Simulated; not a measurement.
Timings for C3H8GaNO: r²SCAN, CCSD(T) and more

C3H8GaNO has 14 atoms, and is taken here as neutral and with spin multiplicity 1. A run at the CCSD(T)/def2-SVP level (142 basis functions) took 36 s, on 4 threads of an Arm Neoverse V1. Every run below took under a minute.

Neighbour distances include: Ga–O 1.88 Å, Ga–N 2.11 Å, C–O 1.34 Å, C–C 1.31 to 1.32 Å. Single points, computed with an electronic-structure code. Hardware for each run: 4 threads of an Arm Neoverse V1.

Method   Basis                       Energy (hartree)  Correlation energy (hartree)  Wall time  Notes
MP2      def2-TZVPP (315 functions)  −2172.06993       −1.17734                      9.3 s      14 frozen orbitals
CCSD(T)  def2-SVP (142 functions)    −2171.41355       −1.05689                      36 s       14 frozen orbitals

No ratio is drawn from the two times, since the runs differ in settings.

Another geometry was used too. Neighbour distances include: Ga–O 1.73 Å, Ga–N 2.18 Å, C–O 1.36 Å, C–C 1.30 Å. Single point, run with an electronic-structure code. Settings: def2-SVP (142 functions); no search from other starts. r²SCAN-D4 took 2.3 s on 4 threads of an Arm Neoverse V1. Result: energy −2173.33673 hartree.

The CCSD(T)/def2-SVP run was launched with:
    dft run input.yaml --threads 4 --pin off --max-ram 7830MiB --events-out events.jsonl --progress --plain --runs-dir runs

Times are wall-clock times, each measured once on a host shared with other jobs, which makes it rough. The program was a development build of December 2026, and later builds may differ in speed. Unless noted, its times include a search for a lower state from other starts. Results belong to these settings; their convergence is not shown here.
